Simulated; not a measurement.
# Ca31TaO32: results and run times by method

The system is a supercell of composition Ca31TaO32 with a charge of +2 per cell. A run at the HSE06 level (64 atoms, 1×1×1 k mesh) finished in 54 s, on one NVIDIA H100 GPU and 2 threads of an AMD EPYC 7R13 (Zen 3).

Cell: 64 atoms, edges of 9.535 Å, angles of 90°, 13.55 Å³ per atom. Single points with forces, populations and analysis of states, run with an electronic-structure code. Settings: spin-polarised. Hardware for each run: one NVIDIA H100 GPU and 2 threads of an AMD EPYC 7R13 (Zen 3).
- PBE (plane waves to 420 eV with PAW; 1×1×1 shifted mesh; symmetry off): 6.9 s; gap 0.31 eV, largest force 0.237 eV/Å, net moment 1.00 μB
- PBEsol (plane waves to 420 eV with PAW; 1×1×1 mesh): 7.4 s; gap 0.21 eV, largest force 0.482 eV/Å, net moment 1.00 μB
- r²SCAN (plane waves to 500 eV with PAW; 1×1×1 shifted mesh; symmetry off): 14 s; gap 0.66 eV, largest force 0.318 eV/Å, net moment 1.00 μB
- HSE06 (plane waves to 420 eV with PAW; 1×1×1 mesh): 54 s; gap 1.27 eV, largest force 0.110 eV/Å, net moment 1.00 μB

No ratio to PBE is drawn for r²SCAN or HSE06, since the runs differ in settings. The gap is 1.06 eV wider with HSE06 than with PBEsol.

The HSE06 run was launched with `dft run in.yaml --threads 2 --pin off --max-ram 20900MiB --runs-dir r --events-out ev --progress --plain --backend cuda --devices 0, --max-vram 18GiB`.

Times are wall-clock times, each measured once on a shared host, where other jobs can slow it. Other jobs may have used the GPU too. The times of the program are those of a development build of December 2026. With spin, its times can include a search for a lower state. Gaps lie between the cell's highest filled and lowest empty level on the k mesh. The results hold for the settings shown, and need not be converged.
